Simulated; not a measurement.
# Timings for BaPtP: LDA, r²SCAN and more

The system is a crystal of composition BaPtP. A relaxation of cell and atoms at the r²SCAN level (12 atoms, 6×6×6 k mesh) took 6.2 min, on 1 thread of an Intel Xeon at 2.7 GHz.

Starting cell: 12 atoms, space group P2_13, edges of 6.587 Å, angles of 90°, 23.82 Å³ per atom. Relaxations of cell and atoms, run with an electronic-structure code. Settings: a 6×6×6 k mesh; no spin polarisation.

| Method | Basis | Relaxed volume (Å³/atom) | Gap (eV) | Wall time | Hardware | Notes |
| --- | --- | --- | --- | --- | --- | --- |
| LDA | PAW, 420 eV | 22.40 | none | 3.2 min | 4 threads, Arm Neoverse N1 | also fields on a grid |
| PBEsol | PAW, 420 eV | 22.92 | none | 3.1 min | 4 threads, Arm Neoverse N1 | also fields on a grid |
| r²SCAN | PAW, 500 eV | 23.63 | none | 6.2 min | 1 thread, Intel Xeon at 2.7 GHz |  |

No ratio to LDA is drawn for r²SCAN, since the runs differ in hardware and settings.

The r²SCAN run was launched with `dft run input.yaml --threads 1 --pin off --max-ram 2560MiB --backend cpu --events-out ev --progress --plain --runs-dir out`.

Times are wall-clock times, each measured once on a host shared with other jobs, which makes it rough. The times of the program are those of a development build of December 2026. The results hold for the settings shown, and need not be converged.
